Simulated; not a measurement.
# C3HFK at 3 levels of theory: results, times and hardware

C3HFK has 6 atoms, and is taken here as neutral and with spin multiplicity 2. A run at the CCSD(T)/def2-SVP level (85 basis functions) took 21 s, on 2 threads of an Intel Xeon at 2.7 GHz.

Neighbour distances include: K–F 2.47 Å, K–C 2.59 Å, C–F 1.49 Å, C–C 1.24 to 1.38 Å. Single points, computed with an electronic-structure code. Settings: unrestricted. Hardware for each run: 2 threads of an Intel Xeon at 2.7 GHz.
- MP2 (def2-TZVPP, 171 functions; 9 frozen orbitals): 5.4 s; energy −813.57119 hartree, correlation energy −0.83091 hartree
- CCSD(T) (def2-SVP, 85 functions; 9 frozen orbitals): 21 s; energy −813.04501 hartree, correlation energy −0.63542 hartree

No cost ratio is given, since the runs differ in settings. ⟨S²⟩ of the unrestricted determinant reaches 0.99, against 0.75 for a pure spin state.

Another geometry was used too. Neighbour distances include: K–F 2.23 Å, K–C 2.50 Å, C–F 1.45 Å, C–C 1.22 to 1.36 Å. Single point, computed with an electronic-structure code. Settings: def2-SVP (85 functions); unrestricted; no search from other starts. r²SCAN-D4 took 2.7 s on 2 threads of an Intel Xeon at 2.7 GHz. Result: energy −814.15682 hartree.

The CCSD(T)/def2-SVP run was launched with `dft run input.yaml --threads 2 --pin off --max-ram 4350MiB --events-out events.jsonl --progress --plain --runs-dir runs`.

Times are wall-clock times, each measured once on a host shared with other jobs, which makes it rough. The program was a development build of December 2026, and later builds may differ in speed. Unless noted, its times include a search for a lower state from other starts. The results hold for the settings shown, and need not be converged.
